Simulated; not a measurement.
What BHLYP and B2GP-PLYP cost for CH2Cl2GeO

CH2Cl2GeO has 7 atoms, and is taken here as neutral and with spin multiplicity 3, which need not be its ground state. A run at the B2GP-PLYP/aug-cc-pVDZ level (154 basis functions) took 27 s, on 4 threads of an Intel Xeon at 2.8 GHz.

Neighbour distances include: Ge–Cl 2.25 Å, Ge–O 2.23 Å, C–Cl 1.71 Å, C–O 1.20 Å. Single points, computed with an electronic-structure code. Settings: unrestricted. Each run used 4 threads of an Intel Xeon at 2.8 GHz.

Method     Basis                        Energy (hartree)  Dipole (D)  Wall time  Notes
BHLYP      def2-SVP (106 functions)     −3111.10987       –           1.8 s      no search from other starts
ωB97       def2-TZVPD (241 functions)   −3112.03085       2.77        11 s       also forces
B2GP-PLYP  aug-cc-pVDZ (154 functions)  −3110.77246       –           27 s       21 frozen orbitals; also forces

No ratio to BHLYP/def2-SVP is drawn for B2GP-PLYP/aug-cc-pVDZ, since the runs differ in settings.

Another geometry was used too. Neighbour distances include: Ge–Cl 2.51 Å, Ge–O 2.28 Å, C–Cl 1.61 Å, C–O 1.48 Å. The geometry need not be a minimum. Single point, computed with an electronic-structure code. Settings: STO-3G (48 functions); unrestricted. RPA@PBE (no frozen orbitals) took 3.6 s on 4 threads of an Intel Xeon at 2.8 GHz. Result: energy −3073.43340 hartree, correlation energy −0.46281 hartree.

The B2GP-PLYP/aug-cc-pVDZ run was launched with:
    dft run in.yaml --threads 4 --pin off --events-out ev --progress --plain --max-ram 10444MiB

Times are wall-clock times, each measured once on a host shared with other jobs, which makes it rough. The times of the program are those of a development build of December 2026. Unless noted, its times include a search for a lower state from other starts. Results belong to these settings; their convergence is not shown here.
